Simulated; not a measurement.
# Timings for CH2BeO: PBE0 and CCSD(T)

CH2BeO (SMILES [Be][O][CH2]) has 5 atoms, and is taken here as neutral and with spin multiplicity 3, which need not be its ground state. A run at the CCSD(T)/def2-TZVPP level (109 basis functions) took 46 s, on 1 thread of an Intel Xeon at 2.5 GHz (Skylake/Cascade Lake). Every run below took under a minute.

Neighbour distances: C–O 1.32 Å, Be–O 1.40 Å, C–H 1.08 Å. Single points, computed with an electronic-structure code. Settings: unrestricted. Each run used 1 thread of an Intel Xeon at 2.5 GHz (Skylake/Cascade Lake).
- PBE0 (def2-TZVPD, 117 functions; also forces): 7.2 s; energy −129.10284 hartree, dipole 0.49 D
- CCSD(T) (def2-TZVPP, 109 functions; 2 frozen orbitals): 46 s; energy −129.00789 hartree, correlation energy −0.46319 hartree

No cost ratio is given, since the runs differ in settings.

The CCSD(T)/def2-TZVPP run was launched with `dft run input.yaml --threads 1 --pin off --max-ram 2610MiB --events-out events.jsonl --progress --plain --runs-dir runs`.

Times are wall-clock times, each measured once on a host shared with other jobs, which makes it rough. The program was a development build of December 2026, and later builds may differ in speed. Unless noted, its times include a search for a lower state from other starts. Results belong to these settings; their convergence is not shown here.
